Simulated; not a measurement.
# The cost of calculations on Al48AsN47

The system is a supercell of composition Al48AsN47. A run at the HSE06 level (96 atoms, 1×1×1 shifted k mesh) needed 2.9 min, on 8 threads of an Arm Neoverse V2, building on an earlier run. Every run below took under five minutes.

Cell: 96 atoms, edges of 10.842, 10.842 and 10.035 Å, angles of 90°, 90° and 120°, 10.64 Å³ per atom. Single points with forces, run with an electronic-structure code. Settings: no spin polarisation. Each one ran with 8 threads of an Arm Neoverse V2.

| Method | Basis | k mesh | Gap (eV) | Largest force (eV/Å) | Wall time | Notes |
| --- | --- | --- | --- | --- | --- | --- |
| PBE | PAW (an earlier set), 420 eV | 2×2×2 shifted | 3.84 | 0.024 | 48 s | started from an earlier run; also populations and analysis of states |
| r²SCAN | PAW (an earlier set), 500 eV | 1×1×1 shifted | 4.80 | 0.135 | 17 s |  |
| HSE06 | PAW (an earlier set), 420 eV | 1×1×1 shifted | 5.39 | 0.077 | 2.9 min | started from an earlier run; also populations and analysis of states |

No ratio to PBE is drawn for r²SCAN or HSE06, since the runs differ in settings.

The HSE06 run was launched with `dft run input.yaml --threads 8 --pin off --max-ram 19783MiB --backend cpu --events-out ev --progress --plain --runs-dir out`.

Times are wall-clock times, each measured once on a shared host, where other jobs can slow it. The times of the program are those of a development build of December 2026. Gaps lie between the cell's highest filled and lowest empty level on the k mesh. The results hold for the settings shown, and need not be converged.
